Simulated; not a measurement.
# The cost of calculations on C4H6MoO4S4

C4H6MoO4S4 has 19 atoms, and is taken here as neutral and with spin multiplicity 1. A run at the CCSD(T)/def2-SVP level (245 basis functions) took 18 s, on one NVIDIA H100 GPU and 2 threads of an AMD EPYC 7R13 (Zen 3), building on an earlier run. Every run below took under a minute.

Neighbour distances include: Mo–S 2.47 to 2.78 Å, Mo–O 1.70 to 1.71 Å, C–S 1.69 to 1.74 Å, C–O 1.33 to 1.44 Å. Single points, computed with an electronic-structure code. Settings: no search from other starts. Hardware for each run: one NVIDIA H100 GPU and 2 threads of an AMD EPYC 7R13 (Zen 3).

| Method | Basis | Energy (hartree) | Correlation energy (hartree) | HOMO–LUMO gap (eV) | Dipole (D) | Wall time | Notes |
| --- | --- | --- | --- | --- | --- | --- | --- |
| LDA | def2-TZVP (472 functions) | −2109.24768 | – | 2.57 | – | 7.0 s | density fitting; core potential; started from an earlier run |
| PBE-D4 | def2-TZVP (472 functions) | −2117.23578 | – | 2.61 | 5.62 | 4.9 s | density fitting; core potential; started from an earlier run; also forces |
| B97M-V | def2-TZVP (472 functions) | −2117.84128 | – | 2.95 | – | 7.0 s | density fitting; core potential; started from an earlier run |
| r²SCAN-D4 | def2-TZVP (472 functions) | −2118.04951 | – | 2.86 | – | 5.5 s | density fitting; core potential; started from an earlier run |
| HF | STO-3G (109 functions) | −5957.33671 | – | 11.36 | – | 3.6 s |  |
| B3LYP-D4 | def2-TZVP (472 functions) | −2122.56446 | – | – | – | 7.5 s | density fitting; scalar-relativistic; core potential |
| PBE0-D4 | def2-TZVP (472 functions) | −2117.26419 | – | 4.40 | 5.81 | 4.6 s | density fitting; core potential; started from an earlier run; also forces |
| r²SCAN0-D4 | def2-TZVP (472 functions) | −2117.86066 | – | 4.56 | – | 5.5 s | density fitting; core potential; started from an earlier run |
| MP2 | def2-TZVP (472 functions) | −2115.19064 | −2.87114 | – | – | 5.5 s | 28 frozen orbitals; core potential; started from an earlier run |
| RPA@PBE | def2-TZVP (472 functions) | −2116.37814 | −4.26179 | – | – | 12 s | 28 frozen orbitals; core potential; started from an earlier run |
| CCSD(T) | def2-SVP (245 functions) | −2113.59886 | −2.40583 | – | – | 18 s | 28 frozen orbitals; core potential; started from an earlier run |

No ratio to PBE-D4/def2-TZVP is drawn for the higher levels, because of different settings or a start from an earlier run.

The CCSD(T)/def2-SVP run was launched with `dft run in.yaml --threads 2 --pin off --events-out ev --progress --plain --max-ram 32768MiB --backend cuda --devices 0, --max-vram 18GiB`.

Each time is the wall time of a single run on a shared host, where other jobs can slow it. Other jobs may have used the GPU too. The times of the program are those of a development build of December 2026. The results hold for the settings shown, and need not be converged.
